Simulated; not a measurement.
# How long does r²SCAN take for Ba8Ti7CdO24?

The system is a supercell of composition Ba8Ti7CdO24. A run at the r²SCAN level (40 atoms, 1×1×1 shifted k mesh) needed 23 s, on 4 threads of an AMD EPYC 7R13 (Zen 3). Every run below took under a minute.

Starting cell: 40 atoms, edges of 7.940 Å, angles of 90°, 12.52 Å³ per atom. Relaxation of the atoms, run with an electronic-structure code. Further output: populations. Settings: plane waves to 420 eV with PAW; a 1×1×1 shifted k mesh; no spin polarisation; symmetry off. PBEsol took 24 s on one NVIDIA H100 GPU and 4 threads of an AMD EPYC 7R13 (Zen 3). Result: gap 2.69 eV.

Cell: 40 atoms, edges of 7.940 Å, angles of 90°, 12.52 Å³ per atom. Its atoms' positions may differ from those above. Single point with forces, populations and analysis of states, run with an electronic-structure code. Settings: plane waves to 500 eV with PAW; a 1×1×1 shifted k mesh; no spin polarisation; symmetry off. r²SCAN took 23 s on 4 threads of an AMD EPYC 7R13 (Zen 3). Result: gap 0.06 eV, largest force 0.039 eV/Å.

The r²SCAN run was launched with `dft run in.yaml --threads 4 --pin off --max-ram 42750MiB --runs-dir r --events-out ev --progress --plain`.

Times are wall-clock times, each measured once on a shared host, where other jobs can slow it. Other jobs may have used the GPU too. The times of the program are those of a development build of December 2026. Gaps lie between the cell's highest filled and lowest empty level on the k mesh. The 1×1×1 mesh is coarse, and a denser one would cost more. The results hold for the settings shown, and need not be converged.
